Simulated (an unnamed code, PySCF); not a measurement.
# C4H8S2: results and run times by method

C4H8S2 (SMILES CC=CSSC) has 14 atoms, and is taken here as neutral and with spin multiplicity 1. An NMR calculation at the HSE06/pcSseg-1 level (156 basis functions) finished in PySCF.

Neighbour distances: S–S 2.03 Å, C–S 1.77 to 1.83 Å, C–C 1.32 to 1.49 Å, C–H 1.08 to 1.09 Å. Single points, run with the unnamed code. Each run used 4 threads of an Arm Neoverse V1.

| Method | Basis | Energy (hartree) | Wall time | Notes |
| --- | --- | --- | --- | --- |
| r²SCAN-D4 | def2-SVP (132 functions) | −953.08699 | 1.8 s | no search from other starts |
| HF | STO-3G (46 functions) | −940.60537 | 0.16 s |  |

No ratio is drawn from the two times, since the runs differ in settings.

Another geometry was used too. Neighbour distances: S–S 2.04 Å, C–S 1.78 to 1.82 Å, C–C 1.32 to 1.49 Å, C–H 1.08 to 1.09 Å. NMR calculation, run with PySCF 2.14.0 (with in-house routines). Settings: pcSseg-1 (156 functions); density fitting; HSE06. Result: mean C shielding 103.7 ppm, mean H shielding 28.44 ppm, HOMO–LUMO gap 5.04 eV.

The r²SCAN-D4/def2-SVP run was launched with `dft run input.yaml --threads 4 --pin off --max-ram 7830MiB --events-out events.jsonl --progress --plain --runs-dir runs`.

Each time is the wall time of a single run on a host shared with other jobs, which makes it rough. The unnamed code was a development build of December 2026, and later builds may differ in speed. Unless noted, its times include a search for a lower state from other starts. Results belong to these settings; their convergence is not shown here.
